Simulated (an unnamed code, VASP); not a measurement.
# The cost of calculations on TiGeSe

The system is a crystal of composition TiGeSe. A relaxation of cell and atoms at the r²SCAN level (6 atoms, 6×6×4 k mesh) took 2.4 min in the unnamed code, on 1 thread of an Intel Xeon at 2.7 GHz.

Starting cell: 6 atoms, space group P4/nmm, edges of 3.637, 3.637 and 8.078 Å, angles of 90°, 17.81 Å³ per atom. Relaxation of cell and atoms, run with the unnamed code. Settings: plane waves to 500 eV with PAW; a 6×6×4 k mesh; no spin polarisation. r²SCAN took 2.4 min on 1 thread of an Intel Xeon at 2.7 GHz. Result: relaxed volume 17.09 Å³/atom, no gap.

Another cell: 6 atoms, space group P4/nmm, edges of 3.590, 3.590 and 8.065 Å, angles of 90°, 17.33 Å³ per atom. Single point with forces, stress, populations and fields on a grid, run with VASP 6.6.1. Settings: plane waves to 500 eV with PAW (Ge_d, Se, Ti_sv); a 6×6×2 k mesh; spin-polarised; PBEsol. Result: no gap, pressure −4.7 GPa, largest force 0.195 eV/Å.

The r²SCAN run was launched with `dft run input.yaml --threads 1 --pin off --max-ram 2560MiB --backend cpu --events-out ev --progress --plain --runs-dir out`.

Times are wall-clock times, each measured once on a host shared with other jobs, which makes it rough. The times of the unnamed code are those of a development build of December 2026. The results hold for the settings shown, and need not be converged.
